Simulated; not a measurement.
# What PBE and CCSD(T) cost for C3H7FO2

C3H7FO2 (SMILES COC(C)(O)F) has 13 atoms, and is taken here as neutral and with spin multiplicity 1. A run at the CCSD(T)/def2-TZVPP level (284 basis functions) finished in 3.9 s, on one NVIDIA H100 GPU and 2 threads of an AMD EPYC 7R13 (Zen 3). Every run below took under ten seconds.

Neighbour distances include: C–F 1.37 Å, C–O 1.38 to 1.41 Å, C–C 1.51 Å, O–H 0.96 Å. Single points, run with an electronic-structure code. Hardware for each run: one NVIDIA H100 GPU and 2 threads of an AMD EPYC 7R13 (Zen 3).

| Method | Basis | Energy (hartree) | Correlation energy (hartree) | HOMO–LUMO gap (eV) | Dipole (D) | Wall time | Notes |
| --- | --- | --- | --- | --- | --- | --- | --- |
| PBE-D4 | def2-TZVPP (284 functions) | −368.57871 | – | 6.80 | 1.96 | 1.8 s | also forces |
| r²SCAN-D4 | def2-TZVPP (284 functions) | −368.80220 | – | 7.93 | 2.04 | 1.9 s | also forces |
| PBE0-D4 | def2-TZVPP (284 functions) | −368.59445 | – | 9.31 | – | 1.6 s |  |
| ωB97M-V | def2-TZVPP (284 functions) | −368.85715 | – | 13.15 | 2.11 | 2.5 s | also forces |
| ωB97X-V | def2-TZVPP (284 functions) | −368.87083 | – | 13.67 | – | 1.9 s |  |
| B2PLYP | def2-TZVPP (284 functions) | −368.72410 | – | – | – | 2.0 s | 6 frozen orbitals |
| MP2 | def2-QZVPP (552 functions) | −368.35812 | −1.33575 | – | – | 2.9 s | 6 frozen orbitals |
| CCSD(T) | def2-TZVPP (284 functions) | −368.32459 | −1.31884 | – | – | 3.9 s | 6 frozen orbitals |

No ratio to PBE-D4/def2-TZVPP is drawn for the higher levels, because of different settings or a GPU on a shared host.

The CCSD(T)/def2-TZVPP run was launched with `dft run in.yaml --threads 2 --pin off --events-out ev --progress --plain --max-ram 22528MiB --backend cuda --devices 0, --max-vram 18GiB`.

Times are wall-clock times, each measured once on a host shared with other jobs, which makes it rough. Other jobs may have used the GPU too. The times of the program are those of a development build of December 2026. Unless noted, its times include a search for a lower state from other starts. Results belong to these settings; their convergence is not shown here.
